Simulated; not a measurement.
# How long does CCSD(T) take for AlH2SeOF?

AlH2SeOF (SMILES [OH][Al]([F])[SeH]) has 6 atoms, and is taken here as neutral and with spin multiplicity 1. A run at the CCSD(T)/def2-TZVPP level (180 basis functions) finished in 2.3 min, on 2 threads of an Arm Neoverse N1.

Neighbour distances include: Al–Se 2.30 Å, Al–F 1.64 Å, Al–O 1.68 Å, Se–H 1.47 Å. Single points, run with an electronic-structure code. Each run used 2 threads of an Arm Neoverse N1.

| Method | Basis | Energy (hartree) | Correlation energy (hartree) | HOMO–LUMO gap (eV) | Dipole (D) | Wall time | Notes |
| --- | --- | --- | --- | --- | --- | --- | --- |
| BLYP-D4 | def2-TZVPP (180 functions) | −2820.55900 | – | 4.62 | – | 3.5 s |  |
| revPBE-D4 | def2-TZVPP (180 functions) | −2820.22097 | – | 4.85 | – | 3.5 s |  |
| B97M-V | def2-TZVPP (180 functions) | −2819.96941 | – | 5.32 | – | 15 s |  |
| r²SCAN-D4 | def2-TZVPP (180 functions) | −2820.41647 | – | 5.53 | 1.73 | 9.0 s | also forces |
| HSE06-D4 | def2-TZVPP (180 functions) | −2819.94554 | – | 6.01 | – | 6.5 s |  |
| PBE0-D4 | def2-TZVPP (180 functions) | −2819.95601 | – | 6.78 | – | 5.5 s |  |
| r²SCAN0-D4 | def2-TZVPP (180 functions) | −2820.37921 | – | 7.24 | – | 11 s |  |
| B2PLYP | def2-TZVPP (180 functions) | −2819.93840 | – | – | – | 9.5 s | 16 frozen orbitals |
| MP2 | def2-QZVPP (333 functions) | −2818.76609 | −1.19271 | – | – | 29 s | 16 frozen orbitals |
| RPA@PBE | def2-TZVPP (180 functions) | −2818.72413 | −1.26922 | – | – | 8.5 s | 16 frozen orbitals |
| CCSD(T) | def2-TZVPP (180 functions) | −2818.38664 | −0.87678 | – | – | 2.3 min | 16 frozen orbitals |

At the same numerical settings on the same kind of machine, B2PLYP/def2-TZVPP took about 2.7 times as long as BLYP-D4/def2-TZVPP, RPA@PBE/def2-TZVPP about 2.5 times and CCSD(T)/def2-TZVPP about 40 times. No ratio to BLYP-D4/def2-TZVPP is drawn for r²SCAN-D4/def2-TZVPP or MP2/def2-QZVPP, since the runs differ in settings.

The CCSD(T)/def2-TZVPP run was launched with `dft run in.yaml --threads 2 --pin off --events-out ev --progress --plain --max-ram 4352MiB`.

Times are wall-clock times, each measured once on a host shared with other jobs, which makes it rough. The times of the program are those of a development build of December 2026. Unless noted, its times include a search for a lower state from other starts. Results belong to these settings; their convergence is not shown here.
